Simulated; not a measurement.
# CH4AlBrSi at 2 levels of theory: results, times and hardware

CH4AlBrSi (SMILES [CH2]1[AlH-]2[Br+][SiH]12) has 8 atoms, and is taken here as neutral and with spin multiplicity 1. A run at the CCSD(T)/def2-SVP level (102 basis functions) took 6.9 s, on 2 threads of an Arm Neoverse V2.

Neighbour distances include: Si–Br 2.65 Å, Al–Br 2.41 Å, Al–Si 2.54 Å, Si–C 1.95 Å. Single points, run with an electronic-structure code. Each one ran with 2 threads of an Arm Neoverse V2.
- MP2 (def2-TZVPP, 219 functions; 20 frozen orbitals): 5.1 s; energy −3144.15107 hartree, correlation energy −0.64418 hartree
- CCSD(T) (def2-SVP, 102 functions; 20 frozen orbitals): 6.9 s; energy −3143.54503 hartree, correlation energy −0.58456 hartree

No cost ratio is given, since the runs differ in settings.

The CCSD(T)/def2-SVP run was launched with `dft run input.yaml --threads 2 --pin off --max-ram 4350MiB --events-out events.jsonl --progress --plain --runs-dir runs`.

Times are wall-clock times, each measured once on a shared host, where other jobs can slow it. The program was a development build of December 2026, and later builds may differ in speed. Unless noted, its times include a search for a lower state from other starts. The results hold for the settings shown, and need not be converged.
